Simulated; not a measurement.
# The cost of calculations on Zr32SiO63

The system is a supercell of composition Zr32SiO63 with a charge of −1 per cell. A run at the HSE06 level (96 atoms, 1×1×1 shifted k mesh) finished in 66 s, on one NVIDIA GB200 GPU and 8 threads of an Arm Neoverse V2.

Cell: 96 atoms, edges of 10.256, 10.423 and 10.590 Å, angles of 90°, 99.6° and 90°, 11.63 Å³ per atom. Single point with forces, populations and analysis of states, run with an electronic-structure code. Settings: plane waves to 420 eV with PAW; a 1×1×1 shifted k mesh; spin-polarised; symmetry off. HSE06 took 66 s on one NVIDIA GB200 GPU and 8 threads of an Arm Neoverse V2. Result: gap 0.84 eV, largest force 0.583 eV/Å, net moment 1.00 μB.

The forces show that the atoms are well away from equilibrium.

Starting cell: 96 atoms, edges of 10.256, 10.423 and 10.590 Å, angles of 90°, 99.6° and 90°, 11.63 Å³ per atom. Its atoms' positions may differ from those above. Relaxation of the atoms, computed with an electronic-structure code. Further output: populations. Settings: plane waves to 420 eV with PAW; a 1×1×1 shifted k mesh; spin-polarised; symmetry off. PBEsol took 22 s on one NVIDIA GB200 GPU and 8 threads of an Arm Neoverse V2. Result: gap 0.19 eV, net moment 1.00 μB.

The HSE06 run was launched with `dft run in.yaml --threads 8 --pin off --max-ram 118750MiB --runs-dir r --events-out ev --progress --plain --backend cuda --devices 0, --max-vram 170GiB`.

Times are wall-clock times, each measured once on a shared host, where other jobs can slow it. Other jobs may have used the GPU too. The times of the program are those of a development build of December 2026. With spin, its times can include a search for a lower state. Gaps lie between the cell's highest filled and lowest empty level on the k mesh. The results hold for the settings shown, and need not be converged.
